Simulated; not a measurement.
# How long does r²SCAN take for HfSi3O8?

The system is a crystal of composition HfSi3O8. A run at the r²SCAN level (12 atoms, 4×4×4 k mesh) needed 4.3 min, on 1 thread of an Intel Xeon Platinum 8375C (Ice Lake).

Cell: 12 atoms, space group P-4, edges of 5.323, 5.323 and 7.937 Å, angles of 90°, 18.74 Å³ per atom. Single points with forces and stress, computed with an electronic-structure code. Settings: no spin polarisation. Hardware for each run: 1 thread of an Intel Xeon Platinum 8375C (Ice Lake).

| Method | Basis | k mesh | Gap (eV) | Pressure (GPa) | Largest force (eV/Å) | Wall time | Notes |
| --- | --- | --- | --- | --- | --- | --- | --- |
| PBE | PAW, 420 eV | 4×4×2 | 4.91 | 0.0 | 0.001 | 11 s |  |
| r²SCAN | PAW, 500 eV | 4×4×4 | 5.47 | −3.2 | 0.262 | 4.3 min | also bands on a path, DOS, populations and fields on a grid |

No cost ratio is given, since the runs differ in settings.

The r²SCAN run was launched with `dft run input.yaml --threads 1 --pin off --max-ram 2560MiB --backend cpu --events-out ev --progress --plain --runs-dir out`.

Times are wall-clock times, each measured once on a host shared with other jobs, which makes it rough. The times of the program are those of a development build of December 2026. Gaps are read on the k mesh, which can miss the band edges. The results hold for the settings shown, and need not be converged.
